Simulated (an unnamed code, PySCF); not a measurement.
# How long does CCSD(T) take for C3H8O3Si2?

C3H8O3Si2 (SMILES C[SiH]1O[SiH2]CC(=O)O1) has 16 atoms, and is taken here as neutral and with spin multiplicity 1. A run at the CCSD(T)/def2-SVP level (160 basis functions) needed 55 s in the unnamed code, on 4 threads of an Arm Neoverse V1.

Neighbour distances include: Si–O 1.67 to 1.70 Å, Si–C 1.86 to 1.90 Å, C–O 1.20 to 1.36 Å, C–C 1.52 Å. Single points, computed with the unnamed code. Hardware for each run: 4 threads of an Arm Neoverse V1.
- MP2 (def2-TZVPP, 382 functions; 16 frozen orbitals): 14 s; energy −922.49265 hartree, correlation energy −1.42166 hartree
- CCSD(T) (def2-SVP, 160 functions; 16 frozen orbitals): 55 s; energy −921.67065 hartree, correlation energy −1.22843 hartree

No ratio is drawn from the two times, since the runs differ in settings.

Another geometry was used too. Neighbour distances include: Si–O 1.63 to 1.64 Å, Si–C 1.88 to 1.92 Å, C–O 1.20 to 1.35 Å, C–C 1.49 Å. NMR calculation with field gradients and fields on a grid, computed with PySCF 2.14.0 (with in-house routines). Settings: pcSseg-1 (190 functions); density fitting; PBE0. Result: mean C shielding 119.3 ppm, mean H shielding 29.04 ppm, HOMO–LUMO gap 7.61 eV.

Another geometry was used too. Neighbour distances include: Si–O 1.62 to 1.64 Å, Si–C 1.89 to 1.92 Å, C–O 1.20 to 1.35 Å, C–C 1.49 Å. Single point, run with the unnamed code. Settings: def2-SVP (160 functions); no search from other starts. r²SCAN-D4 took 2.7 s on 4 threads of an Arm Neoverse V1. Result: energy −923.27183 hartree.

The CCSD(T)/def2-SVP run was launched with `dft run input.yaml --threads 4 --pin off --max-ram 7830MiB --events-out events.jsonl --progress --plain --runs-dir runs`.

Each time is the wall time of a single run on a shared host, where other jobs can slow it. The unnamed code was a development build of December 2026, and later builds may differ in speed. Unless noted, its times include a search for a lower state from other starts. Results belong to these settings; their convergence is not shown here.
